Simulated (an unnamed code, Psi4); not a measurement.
# C2H3F2Ga at 13 levels of theory: results, times and hardware

C2H3F2Ga (SMILES C=[CH][Ga]([F])[F]) has 8 atoms, and is taken here as neutral and with spin multiplicity 1. A run at the CCSD(T)/def2-TZVPP level (214 basis functions) finished in 30 s in the unnamed code, on 4 threads of an Intel Xeon 6975P-C (Granite Rapids).

Neighbour distances: Ga–F 1.74 to 1.75 Å, Ga–C 1.92 Å, C–C 1.33 Å, C–H 1.09 Å. Single points, computed with the unnamed code. Each one ran with 4 threads of an Intel Xeon 6975P-C (Granite Rapids).

| Method | Basis | Energy (hartree) | Correlation energy (hartree) | HOMO–LUMO gap (eV) | Dipole (D) | Wall time | Notes |
| --- | --- | --- | --- | --- | --- | --- | --- |
| LDA | def2-TZVPP (214 functions) | −2197.71589 | – | 5.12 | – | 0.60 s |  |
| revPBE-D4 | def2-TZVPP (214 functions) | −2202.52622 | – | 5.20 | – | 0.85 s |  |
| B97M-V | def2-TZVPP (214 functions) | −2202.30298 | – | 5.52 | – | 2.7 s |  |
| r²SCAN-D4 | def2-TZVPP (214 functions) | −2202.60634 | – | 5.58 | 3.66 | 1.7 s | also forces |
| HSE06-D4 | def2-TZVPP (214 functions) | −2202.19313 | – | 6.44 | – | 1.6 s |  |
| PBE0-D4 | def2-TZVPP (214 functions) | −2202.20633 | – | 7.22 | – | 1.3 s |  |
| ωB97X-V | def2-TZVPP (214 functions) | −2202.47619 | – | 11.69 | – | 2.9 s |  |
| PBE-QIDH | def2-TZVPP (214 functions) | −2201.83282 | – | – | – | 2.4 s | 13 frozen orbitals |
| MP2 | def2-QZVPP (407 functions) | −2201.21326 | −1.35747 | – | – | 9.5 s | 13 frozen orbitals |
| RPA@PBE | def2-TZVPP (214 functions) | −2201.32021 | −1.59705 | – | – | 2.3 s | 13 frozen orbitals |
| CCSD(T) | def2-TZVPP (214 functions) | −2200.89210 | −1.08988 | – | – | 30 s | 13 frozen orbitals |

On like hardware and at like settings, PBE-QIDH/def2-TZVPP took about 0.89 times as long as B97M-V/def2-TZVPP, RPA@PBE/def2-TZVPP about 0.83 times and CCSD(T)/def2-TZVPP about 11 times. A ratio under one can come from fewer iterations or a quieter host. No ratio to B97M-V/def2-TZVPP is drawn for MP2/def2-QZVPP, since the runs differ in settings.

Neighbour distances: Ga–F 1.74 to 1.75 Å, Ga–C 1.92 Å, C–C 1.33 Å, C–H 1.09 Å. Single points, computed with Psi4 1.11. Settings: density fitting. Each one ran with 2 threads of an AMD EPYC 7R43 (Zen 3).

| Method | Basis | Energy (hartree) | Correlation energy (hartree) | HOMO–LUMO gap (eV) | Dipole (D) | Notes |
| --- | --- | --- | --- | --- | --- | --- |
| PBE-D4 | def2-TZVPP (214 functions) | −2202.16273 | – | 5.17 | 3.59 |  |
| r²SCAN-D4 | def2-TZVPP (214 functions) | −2202.60643 | – | 5.57 | 3.67 |  |
| ωB97M-V | def2-TZVPP (214 functions) | −2202.55772 | – | 11.46 | 3.64 |  |
| MP2 | def2-QZVPP (407 functions) | −2201.21280 | −1.35714 | – | – | 13 frozen orbitals; density fitting for correlation |
| CCSD(T) | def2-TZVPP (214 functions) | −2200.89262 | −1.09052 | – | – | 13 frozen orbitals; density fitting for correlation |

No ratio to PBE-D4/def2-TZVPP is drawn for the higher levels, since the runs differ in settings.

The CCSD(T)/def2-TZVPP (unnamed code) run was launched with `dft run in.yaml --threads 4 --pin off --events-out ev --progress --plain --max-ram 10444MiB`.

Times are wall-clock times, each measured once on a host shared with other jobs, which makes it rough. The times of the unnamed code are those of a development build of December 2026. Unless noted, its times include a search for a lower state from other starts. Results belong to these settings; their convergence is not shown here.
